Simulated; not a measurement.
# C2H11N4Nb at 3 levels of theory: results, times and hardware

C2H11N4Nb has 18 atoms, and is taken here with a charge of +1 and with spin multiplicity 2. A run at the PBE0-D4/def2-TZVP level (292 basis functions) needed 29 s, on 4 threads of an Arm Neoverse V2. Every run below took under a minute.

Neighbour distances include: Nb–N 1.77 to 2.01 Å, C–N 1.43 Å, C–C 1.53 Å, N–H 1.02 to 1.03 Å. Single points, run with an electronic-structure code. Settings: def2-TZVP (292 functions); unrestricted; no search from other starts; core potential. Each run used 4 threads of an Arm Neoverse V2.

| Method | Energy (hartree) | Wall time | Notes |
| --- | --- | --- | --- |
| PBE-D4 | −358.46370 | 18 s | started from an earlier run |
| r²SCAN-D4 | −358.65528 | 41 s | started from an earlier run |
| PBE0-D4 | −358.41832 | 29 s |  |

No ratio to PBE-D4 is drawn for r²SCAN-D4 or PBE0-D4, because of different settings or a start from an earlier run.

The PBE0-D4 run was launched with `dft run in.yaml --threads 4 --pin off --events-out ev --progress --plain --max-ram 4787MiB`.

Times are wall-clock times, each measured once on a shared host, where other jobs can slow it. The times of the program are those of a development build of December 2026. Results belong to these settings; their convergence is not shown here.
